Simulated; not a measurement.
# What B3LYP5 and RPA@PBE0 cost for CH7BGaN

CH7BGaN has 11 atoms, and is taken here with a charge of +1 and with spin multiplicity 2. A run at the RPA@PBE0/cc-pVDZ level (104 basis functions) needed 5.5 s, on 4 threads of an AMD EPYC 7B13 (Zen 3). Every run below took under a minute.

Neighbour distances include: Ga–N 1.85 Å, Ga–C 2.15 Å, B–N 1.58 Å, Ga–H 1.43 Å. No bond of normal length joins CH6BGaN and H, which come within 1.50 Å. The geometry need not be a minimum. Single point, run with an electronic-structure code. Settings: cc-pVDZ (104 functions); unrestricted. RPA@PBE0 (no frozen orbitals) took 5.5 s on 4 threads of an AMD EPYC 7B13 (Zen 3). Result: energy −2044.56549 hartree, correlation energy −0.77075 hartree.

Another geometry was used too. Neighbour distances include: Ga–N 1.79 Å, Ga–C 1.88 Å, B–N 1.34 Å, Ga–H 1.51 Å. The geometry need not be a minimum. Single point with forces, computed with an electronic-structure code. Settings: x2c-TZVPPall (239 functions); unrestricted. B3LYP5 took 18 s on 4 threads of an AMD EPYC 7B13 (Zen 3). Result: energy −2065.39548 hartree.

The RPA@PBE0/cc-pVDZ run was launched with `dft run in.yaml --threads 4 --pin off --events-out ev --progress --plain --max-ram 10444MiB`.

Each time is the wall time of a single run on a shared host, where other jobs can slow it. The program was a development build of December 2026, and later builds may differ in speed. Unless noted, its times include a search for a lower state from other starts. Results belong to these settings; their convergence is not shown here.
